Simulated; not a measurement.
Nb3Si3 at 5 levels of theory: results, times and hardware

Nb3Si3 has 6 atoms, and is taken here as neutral and with spin multiplicity 2. A run at the B3LYP-D4/def2-TZVP level (231 basis functions) took 26 s, on 4 threads of an Arm Neoverse V2, building on an earlier run. Every run below took under five minutes.

Neighbour distances: Nb–Nb 2.43 to 2.56 Å, Nb–Si 2.41 to 2.76 Å, Si–Si 2.38 to 2.46 Å. Single points, run with an electronic-structure code. Settings: def2-TZVP (231 functions); unrestricted; no search from other starts; core potential; started from an earlier run. Each one ran with 4 threads of an Arm Neoverse V2.

Method     Energy (hartree)  Dipole (D)  Wall time  Notes
PBE-D4     −1039.07172       5.48        12 s       also forces
r²SCAN-D4  −1039.39741       –           75 s
B3LYP-D4   −1039.46464       –           26 s
PBE0-D4    −1038.98121       –           53 s
ωB97X-V    −1038.99931       –           3.0 min

No ratio to PBE-D4 is drawn for the higher levels, since the runs differ in settings.

The B3LYP-D4 run was launched with:
    dft run in.yaml --threads 4 --pin off --events-out ev --progress --plain --max-ram 4787MiB

Times are wall-clock times, each measured once on a shared host, where other jobs can slow it. The program was a development build of December 2026, and later builds may differ in speed. The results hold for the settings shown, and need not be converged.
